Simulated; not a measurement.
The cost of calculations on C2H10OSi2

C2H10OSi2 (SMILES C[Si](C)(O)[SiH3]) has 15 atoms, and is taken here as neutral and with spin multiplicity 1. A run at the CCSD(T)/def2-TZVPP level (317 basis functions) needed 8.5 s, on one NVIDIA H100 GPU and 2 threads of an AMD EPYC 7R13 (Zen 3). Every run below took under a minute.

Neighbour distances include: Si–Si 2.36 Å, Si–O 1.66 Å, Si–C 1.86 to 1.87 Å, Si–H 1.49 Å. Single points, computed with an electronic-structure code. Each one ran with one NVIDIA H100 GPU and 2 threads of an AMD EPYC 7R13 (Zen 3).

Method     Basis                       Energy (hartree)  Correlation energy (hartree)  HOMO–LUMO gap (eV)  Dipole (D)  Wall time  Notes
PBE-D4     def2-TZVPP (317 functions)  −736.09689        –                             5.52                1.11        9.5 s      also forces
r²SCAN-D4  def2-TZVPP (317 functions)  −736.45373        –                             6.13                1.12        8.0 s      also forces
B3LYP-D4   def2-TZVPP (317 functions)  −736.66395        –                             7.15                1.10        4.3 s      also forces
PBE0-D4    def2-TZVPP (317 functions)  −736.17435        –                             7.57                –           6.0 s
ωB97X-V    def2-TZVPP (317 functions)  −736.45403        –                             11.83               –           9.6 s
B2PLYP     def2-TZVPP (317 functions)  −736.21821        –                             –                   –           7.5 s      13 frozen orbitals
MP2        def2-QZVPP (611 functions)  −735.38107        −0.91284                      –                   –           11 s       13 frozen orbitals
CCSD(T)    def2-TZVPP (317 functions)  −735.39115        −0.94858                      –                   –           8.5 s      13 frozen orbitals

No ratio to PBE-D4/def2-TZVPP is drawn for the higher levels, because of different settings or a GPU on a shared host.

The CCSD(T)/def2-TZVPP run was launched with:
    dft run in.yaml --threads 2 --pin off --events-out ev --progress --plain --max-ram 32768MiB --backend cuda --devices 0, --max-vram 18GiB

Each time is the wall time of a single run on a shared host, where other jobs can slow it. Other jobs may have used the GPU too. The program was a development build of December 2026, and later builds may differ in speed. Unless noted, its times include a search for a lower state from other starts. The results hold for the settings shown, and need not be converged.
